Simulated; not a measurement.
# TiRu3 at 2 levels of theory: results, times and hardware

The system is a crystal of composition TiRu3. A relaxation of cell and atoms at the r²SCAN level (4 atoms, 4×4×4 k mesh) needed 11 s, on 1 thread of a virtual AMD Turin (Zen 5). Every run below took under a minute.

Starting cell: 4 atoms, space group Pm-3m, edges of 3.860 Å, angles of 90°, 14.37 Å³ per atom. Relaxations of cell and atoms, computed with an electronic-structure code. Settings: no spin polarisation.

| Method | Basis | k mesh | Relaxed volume (Å³/atom) | Gap (eV) | Wall time | Hardware |
| --- | --- | --- | --- | --- | --- | --- |
| PBE | PAW, 420 eV | 12×12×12 | 14.27 | none | 46 s | 1 thread, Arm Neoverse V1 |
| r²SCAN | PAW, 500 eV | 4×4×4 | 14.05 | none | 11 s | 1 thread, virtual AMD Turin (Zen 5) |

No cost ratio is given, since the runs differ in hardware and settings.

The r²SCAN run was launched with `dft run input.yaml --threads 1 --pin off --max-ram 3072MiB --backend cpu --events-out ev --progress --plain --runs-dir out`.

Each time is the wall time of a single run on a host shared with other jobs, which makes it rough. The times of the program are those of a development build of December 2026. The results hold for the settings shown, and need not be converged.
